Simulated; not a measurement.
# Mg16CO16: results and run times by method

The system is a supercell of composition Mg16CO16 with a charge of +1 per cell. A run at the HSE06 level (33 atoms, 1×1×1 shifted k mesh) needed 65 s, on 8 threads of an Intel Xeon Platinum 8259CL (Cascade Lake), building on an earlier run. Every run below took under five minutes.

Cell: 33 atoms, edges of 7.369 Å, angles of 109.5°, 9.33 Å³ per atom. Single points with forces, run with an electronic-structure code. Settings: a 1×1×1 shifted k mesh; spin-polarised; total moment held. Hardware for each run: 8 threads of an Intel Xeon Platinum 8259CL (Cascade Lake).
- PBE (plane waves to 550 eV with PAW (an earlier set)): 5.4 s; gap 0.75 eV, largest force 0.042 eV/Å, net moment 1.00 μB
- r²SCAN (plane waves to 500 eV with PAW (an earlier set)): 8.0 s; gap 1.30 eV, largest force 0.715 eV/Å, net moment 1.00 μB
- HSE06 (plane waves to 420 eV with PAW (an earlier set); started from an earlier run; also populations, field gradients and analysis of states): 65 s; gap 2.55 eV, largest force 1.579 eV/Å, net moment 1.00 μB

No ratio to PBE is drawn for r²SCAN or HSE06, since the runs differ in settings.

The HSE06 run was launched with `dft run input.yaml --threads 8 --pin off --max-ram 19783MiB --backend cpu --events-out ev --progress --plain --runs-dir out`.

Times are wall-clock times, each measured once on a host shared with other jobs, which makes it rough. The program was a development build of December 2026, and later builds may differ in speed. With spin, its times can include a search for a lower state. Gaps lie between the cell's highest filled and lowest empty level on the k mesh. The 1×1×1 mesh is coarse, and a denser one would cost more. Results belong to these settings; their convergence is not shown here.
